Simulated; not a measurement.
# Li32ClF31: results and run times by method

The system is a supercell of composition Li32ClF31. A run at the HSE06 level (64 atoms, 1×1×1 shifted k mesh) finished in 78 s, on 7 threads of an Arm Neoverse V2. Every run below took under five minutes.

Cell: 64 atoms, edges of 8.015 Å, angles of 90°, 8.05 Å³ per atom. Single points with forces, populations and analysis of states, computed with an electronic-structure code. Settings: a 1×1×1 shifted k mesh; no spin polarisation; symmetry off. Hardware for each run: 7 threads of an Arm Neoverse V2.
- r²SCAN (plane waves to 500 eV with PAW): 15 s; gap 9.82 eV, largest force 0.037 eV/Å
- HSE06 (plane waves to 420 eV with PAW): 78 s; gap 10.85 eV, largest force 0.037 eV/Å

No ratio is drawn from the two times, since the runs differ in settings.

The HSE06 run was launched with `dft run in.yaml --threads 7 --pin off --max-ram 13300MiB --runs-dir r --events-out ev --progress --plain`.

Times are wall-clock times, each measured once on a host shared with other jobs, which makes it rough. The times of the program are those of a development build of December 2026. Gaps lie between the cell's highest filled and lowest empty level on the k mesh. The 1×1×1 mesh is coarse, and a denser one would cost more. Results belong to these settings; their convergence is not shown here.
